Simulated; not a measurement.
# Al4P4: results and run times by method

Al4P4 has 8 atoms, and is taken here as neutral and with spin multiplicity 1. A run at the CCSD(T)/def2-SVP level (144 basis functions) finished in 16 s, on 4 threads of an Arm Neoverse N1, building on an earlier run. Every run below took under a minute.

Neighbour distances: Al–P 2.22 Å, Al–Al 2.84 Å. Single points, run with an electronic-structure code. Settings: no search from other starts. Each run used 4 threads of an Arm Neoverse N1.

| Method | Basis | Energy (hartree) | Correlation energy (hartree) | HOMO–LUMO gap (eV) | Wall time | Notes |
| --- | --- | --- | --- | --- | --- | --- |
| PBE-D4 | def2-TZVP (296 functions) | −2334.21641 | – | 1.83 | 8.5 s | started from an earlier run |
| revPBE-D4 | def2-TZVP (296 functions) | −2334.92254 | – | 1.84 | 9.0 s | started from an earlier run |
| r²SCAN-D4 | def2-TZVP (296 functions) | −2335.15017 | – | 2.04 | 23 s | started from an earlier run; also forces |
| HF | STO-3G (72 functions) | −2303.60227 | – | 8.52 | 0.70 s |  |
| PBE0-D4 | def2-TZVP (296 functions) | −2334.39807 | – | 3.21 | 24 s | started from an earlier run |
| ωB97X-V | def2-TZVP (296 functions) | −2334.92705 | – | 6.90 | 41 s | started from an earlier run |
| MP2 | def2-TZVP (296 functions) | −2331.63533 | −0.84835 | – | 16 s | 40 frozen orbitals; started from an earlier run |
| CCSD(T) | def2-SVP (144 functions) | −2330.75310 | −0.77310 | – | 16 s | 40 frozen orbitals; started from an earlier run |

No ratio to PBE-D4/def2-TZVP is drawn for the higher levels, because of different settings or a start from an earlier run.

The CCSD(T)/def2-SVP run was launched with `dft run in.yaml --threads 4 --pin off --events-out ev --progress --plain --max-ram 6963MiB`.

Times are wall-clock times, each measured once on a shared host, where other jobs can slow it. The times of the program are those of a development build of December 2026. The results hold for the settings shown, and need not be converged.
